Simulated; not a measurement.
# C3H8OZn: results and run times by method

C3H8OZn (SMILES CCC[O][ZnH]) has 13 atoms, and is taken here as neutral and with spin multiplicity 1. A run at the CCSD(T)/def2-SVP level (127 basis functions) needed 44 s, on 2 threads of an Arm Neoverse V1. Every run below took under a minute.

Neighbour distances include: Zn–O 1.75 Å, C–O 1.41 Å, C–C 1.53 to 1.54 Å, Zn–H 1.52 Å. Single points, computed with an electronic-structure code. Hardware for each run: 2 threads of an Arm Neoverse V1.

| Method | Basis | Energy (hartree) | Correlation energy (hartree) | Wall time | Notes |
| --- | --- | --- | --- | --- | --- |
| MP2 | def2-TZVPP (300 functions) | −1972.60609 | −1.61451 | 12 s | 9 frozen orbitals |
| CCSD(T) | def2-SVP (127 functions) | −1971.57647 | −1.04959 | 44 s | 9 frozen orbitals |

No cost ratio is given, since the runs differ in settings.

Another geometry was used too. Neighbour distances include: Zn–O 1.67 Å, C–O 1.39 Å, C–C 1.52 to 1.53 Å, Zn–H 1.45 Å. Single point, computed with an electronic-structure code. Settings: def2-SVP (127 functions); no search from other starts. r²SCAN-D4 took 2.9 s on 2 threads of an Arm Neoverse V1. Result: energy −1973.20530 hartree.

The CCSD(T)/def2-SVP run was launched with `dft run input.yaml --threads 2 --pin off --max-ram 4350MiB --events-out events.jsonl --progress --plain --runs-dir runs`.

Times are wall-clock times, each measured once on a host shared with other jobs, which makes it rough. The program was a development build of December 2026, and later builds may differ in speed. Unless noted, its times include a search for a lower state from other starts. The results hold for the settings shown, and need not be converged.
